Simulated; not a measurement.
# The cost of calculations on Si46C48Sb

The system is a supercell of composition Si46C48Sb. A run at the HSE06 level (95 atoms, 1×1×1 shifted k mesh) took 56 s, on one NVIDIA H100 GPU and 4 threads of an AMD EPYC 7R13 (Zen 3).

Cell: 95 atoms, edges of 9.234, 10.663 and 10.076 Å, angles of 90°, 10.44 Å³ per atom. Single point with forces, populations and analysis of states, run with an electronic-structure code. Settings: plane waves to 420 eV with PAW; a 1×1×1 shifted k mesh; spin-polarised; symmetry off. HSE06 took 56 s on one NVIDIA H100 GPU and 4 threads of an AMD EPYC 7R13 (Zen 3). Result: largest force 0.411 eV/Å.

At one k point in this cell, the results of HSE06 may be off.

Starting cell: 95 atoms, edges of 9.234, 10.663 and 10.076 Å, angles of 90°, 10.44 Å³ per atom. Its atoms' positions may differ from those above. Relaxation of the atoms, computed with an electronic-structure code. Further output: populations. Settings: plane waves to 420 eV with PAW; a 1×1×1 shifted k mesh; spin-polarised; symmetry off. PBEsol took 99 s on 7 threads of an Arm Neoverse V2. Result: gap 0.52 eV, net moment 3.00 μB.

The HSE06 run was launched with `dft run in.yaml --threads 4 --pin off --max-ram 42750MiB --runs-dir r --events-out ev --progress --plain --backend cuda --devices 0, --max-vram 37GiB`.

Times are wall-clock times, each measured once on a shared host, where other jobs can slow it. Other jobs may have used the GPU too. The times of the program are those of a development build of December 2026. With spin, its times can include a search for a lower state. Gaps lie between the cell's highest filled and lowest empty level on the k mesh. Some runs may not have reached the lowest state. Results belong to these settings; their convergence is not shown here.
